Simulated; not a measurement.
CH5ClGeOSi at 11 levels of theory: results, times and hardware

CH5ClGeOSi (SMILES [SiH3][Ge]1([Cl])[CH2][O]1) has 10 atoms, and is taken here as neutral and with spin multiplicity 1. A run at the CCSD(T)/def2-TZVPP level (264 basis functions) took 5.1 min, on 4 threads of an Arm Neoverse V2. Every run below took under ten minutes.

Neighbour distances include: Ge–Cl 2.15 Å, Ge–Si 2.37 Å, Ge–O 1.83 Å, Ge–C 1.90 Å. Single points, computed with an electronic-structure code. Each one ran with 4 threads of an Arm Neoverse V2.

Method     Basis                       Energy (hartree)  Correlation energy (hartree)  HOMO–LUMO gap (eV)  Dipole (D)  Wall time  Notes
BLYP-D4    def2-TZVPP (264 functions)  −2943.15047       –                             3.86                –           2.8 s
revPBE-D4  def2-TZVPP (264 functions)  −2942.80056       –                             3.94                –           2.6 s
B97M-V     def2-TZVPP (264 functions)  −2942.51091       –                             4.32                –           14 s
r²SCAN-D4  def2-TZVPP (264 functions)  −2942.99234       –                             4.30                2.85        7.0 s      also forces
HSE06-D4   def2-TZVPP (264 functions)  −2942.43795       –                             5.09                –           5.5 s
PBE0-D4    def2-TZVPP (264 functions)  −2942.45764       –                             5.85                –           4.9 s
ωB97X-V    def2-TZVPP (264 functions)  −2942.77100       –                             10.09               –           11 s
PBE-QIDH   def2-TZVPP (264 functions)  −2941.93564       –                             –                   –           8.0 s      21 frozen orbitals
MP2        def2-QZVPP (493 functions)  −2940.87310       −1.29324                      –                   –           32 s       21 frozen orbitals
RPA@PBE    def2-TZVPP (264 functions)  −2941.00380       −1.57686                      –                   –           8.0 s      21 frozen orbitals
CCSD(T)    def2-TZVPP (264 functions)  −2940.56545       −1.05461                      –                   –           5.1 min    21 frozen orbitals

With matching settings and hardware, PBE-QIDH/def2-TZVPP took about 2.9 times as long as BLYP-D4/def2-TZVPP, RPA@PBE/def2-TZVPP about 2.9 times and CCSD(T)/def2-TZVPP about 110 times. No ratio to BLYP-D4/def2-TZVPP is drawn for r²SCAN-D4/def2-TZVPP or MP2/def2-QZVPP, since the runs differ in settings.

The CCSD(T)/def2-TZVPP run was launched with:
    dft run in.yaml --threads 4 --pin off --events-out ev --progress --plain --max-ram 10444MiB

Times are wall-clock times, each measured once on a shared host, where other jobs can slow it. The program was a development build of December 2026, and later builds may differ in speed. Unless noted, its times include a search for a lower state from other starts. Results belong to these settings; their convergence is not shown here.
